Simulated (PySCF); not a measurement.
# CH10N4Si3 at 2 levels of theory: results, times and hardware

CH10N4Si3 (SMILES [H]N=C[SiH]1N[SiH2]N[SiH2]N1) has 18 atoms, and is taken here as neutral and with spin multiplicity 1. An NMR calculation at the PBE0/pcSseg-1 level (207 basis functions) needed 39 s in PySCF, on 1 thread of an Intel Xeon Platinum 8488C (Sapphire Rapids). Every run below took under a minute.

Neighbour distances include: Si–N 1.74 to 1.75 Å, Si–C 1.90 Å, C–N 1.27 Å, Si–H 1.49 to 1.50 Å. TDDFT calculation with polarisability, computed with PySCF 2.14.0 (with in-house routines). Settings: def2-SVPD (252 functions); density fitting; continuum solvent, chloroform. ωB97X-D (6 singlets) took 56 s on 1 thread of an Intel Xeon Platinum 8488C (Sapphire Rapids). Result: lowest singlet excitation 4.40 eV, HOMO–LUMO gap 9.85 eV.

The geometry is the same as above. NMR calculation, run with PySCF 2.14.0 (with in-house routines). Settings: pcSseg-1 (207 functions); density fitting; continuum solvent, chloroform. PBE0 took 39 s on 1 thread of an Intel Xeon Platinum 8488C (Sapphire Rapids). Result: mean C shielding −13.9 ppm, mean H shielding 26.16 ppm, HOMO–LUMO gap 6.20 eV.

Each time is the wall time of a single run on a shared host, where other jobs can slow it. Results belong to these settings; their convergence is not shown here.
